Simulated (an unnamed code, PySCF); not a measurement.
# C5H12AlN at 4 levels of theory: results, times and hardware

C5H12AlN (SMILES CCCCC#[N+][AlH3-]) has 19 atoms, and is taken here as neutral and with spin multiplicity 1. A run at the CCSD(T)/def2-SVP level (162 basis functions) finished in 44 s in the unnamed code, on 4 threads of an Arm Neoverse V2.

Neighbour distances include: Al–N 2.02 Å, C–N 1.17 Å, C–C 1.46 to 1.54 Å, Al–H 1.61 to 1.62 Å. Single points, run with the unnamed code. Each run used 4 threads of an Arm Neoverse V2.

| Method | Basis | Energy (hartree) | Correlation energy (hartree) | Wall time | Notes |
| --- | --- | --- | --- | --- | --- |
| MP2 | def2-TZVPP (396 functions) | −493.92950 | −1.13925 | 11 s | 11 frozen orbitals |
| CCSD(T) | def2-SVP (162 functions) | −493.48207 | −1.05202 | 44 s | 11 frozen orbitals |

No cost ratio is given, since the runs differ in settings.

Another geometry was used too. Neighbour distances include: Al–N 1.99 Å, C–N 1.15 Å, C–C 1.43 to 1.54 Å, Al–H 1.56 to 1.58 Å. TDDFT calculation with polarisability, computed with PySCF 2.14.0 (with in-house routines). Settings: def2-SVPD (240 functions); density fitting; PBE0 (6 singlets and 2 triplets). Result: lowest singlet excitation 5.02 eV, HOMO–LUMO gap 6.14 eV.

Another geometry was used too. Neighbour distances include: Al–N 2.00 Å, C–N 1.15 Å, C–C 1.42 to 1.54 Å, Al–H 1.56 to 1.58 Å. Single point, run with the unnamed code. Settings: def2-SVP (162 functions); no search from other starts. r²SCAN-D4 took 1.9 s on 4 threads of an Arm Neoverse V2. Result: energy −494.46504 hartree.

The CCSD(T)/def2-SVP run was launched with `dft run input.yaml --threads 4 --pin off --max-ram 7830MiB --events-out events.jsonl --progress --plain --runs-dir runs`.

Times are wall-clock times, each measured once on a host shared with other jobs, which makes it rough. The times of the unnamed code are those of a development build of December 2026. Unless noted, its times include a search for a lower state from other starts. Results belong to these settings; their convergence is not shown here.
